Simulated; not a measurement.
# Timings for Si4NH9: HF and r²SCAN

Si4NH9 (SMILES [SiH3][SiH]=N[SiH2][SiH3]) has 14 atoms, and is taken here as neutral and with spin multiplicity 1. A run at the r²SCAN-D4/def2-SVP level (131 basis functions) took 3.6 s, on 2 threads of an Arm Neoverse V2. Every run below took under ten seconds.

Neighbour distances: Si–Si 2.30 to 2.31 Å, Si–N 1.62 to 1.72 Å, Si–H 1.47 to 1.48 Å. Single points, computed with an electronic-structure code. Each one ran with 2 threads of an Arm Neoverse V2.
- r²SCAN-D4 (def2-SVP, 131 functions; no search from other starts): 3.6 s; energy −1217.55620 hartree, HOMO–LUMO gap 2.78 eV
- HF (STO-3G, 50 functions): 0.30 s; energy −1201.35054 hartree

No ratio is drawn from the two times, since the runs differ in settings.

The r²SCAN-D4/def2-SVP run was launched with `dft run input.yaml --threads 2 --pin off --max-ram 4350MiB --events-out events.jsonl --progress --plain --runs-dir runs`.

Each time is the wall time of a single run on a host shared with other jobs, which makes it rough. The times of the program are those of a development build of December 2026. Unless noted, its times include a search for a lower state from other starts. Results belong to these settings; their convergence is not shown here.
